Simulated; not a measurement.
What r²SCAN and CCSD(T) cost for InSiH3OF2

InSiH3OF2 (SMILES O[Si](F)(F)[InH2]) has 8 atoms, and is taken here as neutral and with spin multiplicity 1. A run at the CCSD(T)/def2-SVP level (101 basis functions) took 12 s, on 2 threads of an Arm Neoverse V2. Every run below took under a minute.

Neighbour distances include: In–Si 2.57 Å, Si–F 1.62 Å, Si–O 1.65 Å, In–H 1.73 Å. Single points, computed with an electronic-structure code. Settings: core potential. Each one ran with 2 threads of an Arm Neoverse V2.

Method   Basis                       Energy (hartree)  Correlation energy (hartree)  Wall time  Notes
MP2      def2-TZVPP (227 functions)  −755.08804        −1.14226                      6.3 s      12 frozen orbitals
CCSD(T)  def2-SVP (101 functions)    −754.24289        −0.77766                      12 s       12 frozen orbitals

No ratio is drawn from the two times, since the runs differ in settings.

Another geometry was used too. Neighbour distances include: In–Si 2.55 Å, Si–F 1.61 Å, Si–O 1.63 Å, In–H 1.75 Å. Single point, run with an electronic-structure code. Settings: def2-SVP (101 functions); no search from other starts; core potential. r²SCAN-D4 took 2.1 s on 2 threads of an Arm Neoverse V2. Result: energy −756.09117 hartree, HOMO–LUMO gap 4.62 eV.

The CCSD(T)/def2-SVP run was launched with:
    dft run input.yaml --threads 2 --pin off --max-ram 5220MiB --events-out events.jsonl --progress --plain --runs-dir runs

Times are wall-clock times, each measured once on a host shared with other jobs, which makes it rough. The times of the program are those of a development build of December 2026. Unless noted, its times include a search for a lower state from other starts. The results hold for the settings shown, and need not be converged.
